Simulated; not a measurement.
# How long does r²SCAN take for Rb2MgCl4?

The system is a crystal of composition Rb2MgCl4. A relaxation of cell and atoms at the r²SCAN+rVV10 level (7 atoms, 4×4×6 k mesh) needed 72 s, on 4 threads of an AMD EPYC 7571. Every run below took under five minutes.

Starting cell: 7 atoms, space group P4/mmm, edges of 7.477, 7.477 and 4.176 Å, angles of 90°, 33.36 Å³ per atom. Relaxation of cell and atoms, computed with an electronic-structure code. Settings: plane waves to 500 eV with PAW; a 4×4×6 k mesh; no spin polarisation. r²SCAN+rVV10 took 72 s on 4 threads of an AMD EPYC 7571. Result: relaxed volume 33.06 Å³/atom, gap 4.27 eV.

Starting cell: 7 atoms, space group P4/mmm, edges of 7.032, 7.032 and 4.081 Å, angles of 90°, 28.83 Å³ per atom. Relaxation of cell and atoms, computed with an electronic-structure code. Settings: plane waves to 420 eV with PAW; a 4×4×6 k mesh; no spin polarisation. PBEsol took 22 s on 4 threads of an AMD EPYC 7571. Result: relaxed volume 33.36 Å³/atom, gap 3.79 eV.

The r²SCAN+rVV10 run was launched with `dft run input.yaml --threads 4 --pin off --max-ram 4608MiB --backend cpu --events-out ev --progress --plain --runs-dir out`.

Each time is the wall time of a single run on a host shared with other jobs, which makes it rough. The program was a development build of December 2026, and later builds may differ in speed. Gaps are read on the k mesh, which can miss the band edges. The results hold for the settings shown, and need not be converged.
